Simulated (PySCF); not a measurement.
# What WP04 and PBE0 cost for C6H10OSSi2

C6H10OSSi2 (SMILES c1csc([SiH]2CC[SiH2]O2)c1) has 20 atoms, and is taken here as neutral and with spin multiplicity 1. An NMR calculation at the PBE0/pcSseg-1 level (241 basis functions) finished in 43 s in PySCF, on 1 thread of an Arm Neoverse V2.

Neighbour distances include: C–S 1.71 to 1.73 Å, Si–O 1.68 Å, Si–C 1.86 to 1.90 Å, C–C 1.37 to 1.54 Å. NMR calculations, computed with PySCF 2.14.0 (with in-house routines). Settings: pcSseg-1 (241 functions); density fitting. Each run used 1 thread of an Arm Neoverse V2.

| Method | Mean C shielding (ppm) | Mean H shielding (ppm) | HOMO–LUMO gap (eV) | Wall time | Notes |
| --- | --- | --- | --- | --- | --- |
| PBE0 | 88.0 | 26.93 | 6.16 | 43 s | continuum solvent, methanol |
| WP04 | 74.9 | 27.72 | 5.17 | 43 s |  |

No ratio is drawn from the two times, since the runs differ in settings.

Each time is the wall time of a single run on a shared host, where other jobs can slow it. The results hold for the settings shown, and need not be converged.
